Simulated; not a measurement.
How long does CCSD(T) take for C3H5BF2O2?

C3H5BF2O2 (SMILES CC1=[O+]C[B-](F)(F)O1) has 13 atoms, and is taken here as neutral and with spin multiplicity 1. A run at the CCSD(T)/def2-SVP level (137 basis functions) needed 50 s, on 2 threads of an Intel Xeon at 2.7 GHz. Every run below took under a minute.

Neighbour distances include: C–O 1.26 to 1.48 Å, B–F 1.37 Å, B–O 1.67 Å, C–C 1.49 Å. Single points, computed with an electronic-structure code. Each run used 2 threads of an Intel Xeon at 2.7 GHz.

Method   Basis                       Energy (hartree)  Correlation energy (hartree)  Wall time  Notes
MP2      def2-TZVPP (318 functions)  −491.72064        −1.54892                      13 s       8 frozen orbitals
CCSD(T)  def2-SVP (137 functions)    −490.87608        −1.29246                      50 s       8 frozen orbitals

No cost ratio is given, since the runs differ in settings.

Another geometry was used too. Neighbour distances include: C–O 1.24 to 1.45 Å, B–F 1.35 Å, B–O 1.64 Å, C–C 1.49 Å. Single point, computed with an electronic-structure code. Settings: def2-SVP (137 functions); no search from other starts. r²SCAN-D4 took 3.9 s on 2 threads of an Intel Xeon at 2.7 GHz. Result: energy −491.86017 hartree.

The CCSD(T)/def2-SVP run was launched with:
    dft run input.yaml --threads 2 --pin off --max-ram 5220MiB --events-out events.jsonl --progress --plain --runs-dir runs

Each time is the wall time of a single run on a host shared with other jobs, which makes it rough. The times of the program are those of a development build of December 2026. Unless noted, its times include a search for a lower state from other starts. Results belong to these settings; their convergence is not shown here.
